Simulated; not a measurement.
# How long does r²SCAN take for LaMnO3?

The system is a crystal of composition LaMnO3. A run at the r²SCAN level (10 atoms, 3×3×3 k mesh) took 9.7 s, on 4 threads of an Intel Xeon Platinum 8375C (Ice Lake).

Cell: 10 atoms, space group R-3c, edges of 5.447 Å, angles of 60.7°, 11.60 Å³ per atom. Single points with forces and stress, run with an electronic-structure code. Settings: spin-polarised.

| Method | Basis | k mesh | Gap (eV) | Pressure (GPa) | Largest force (eV/Å) | Net moment (μB) | Wall time | Hardware | Notes |
| --- | --- | --- | --- | --- | --- | --- | --- | --- | --- |
| PBE | PAW, 420 eV | 6×6×6 | none | 7.0 | 0.063 | 7.53 | 7.4 s | 4 threads, AMD EPYC 9R45 (Zen 5) | also bands on a path and fields on a grid |
| PBEsol | PAW, 420 eV | 4×4×4 | none | −1.2 | 0.012 | 7.38 | 12 s | 2 threads, Arm Neoverse V1 |  |
| r²SCAN | PAW, 500 eV | 3×3×3 | none | 5.9 | 0.082 | 8.00 | 9.7 s | 4 threads, Intel Xeon Platinum 8375C (Ice Lake) |  |

No ratio to PBE is drawn for r²SCAN, since the runs differ in hardware and settings.

The r²SCAN run was launched with `dft run input.yaml --threads 4 --pin off --max-ram 9216MiB --backend cpu --events-out ev --progress --plain --runs-dir out`.

Times are wall-clock times, each measured once on a shared host, where other jobs can slow it. The times of the program are those of a development build of December 2026. With spin, its times can include a search for a lower state. The 3×3×3 mesh is coarse, and a denser one would cost more. The results hold for the settings shown, and need not be converged.
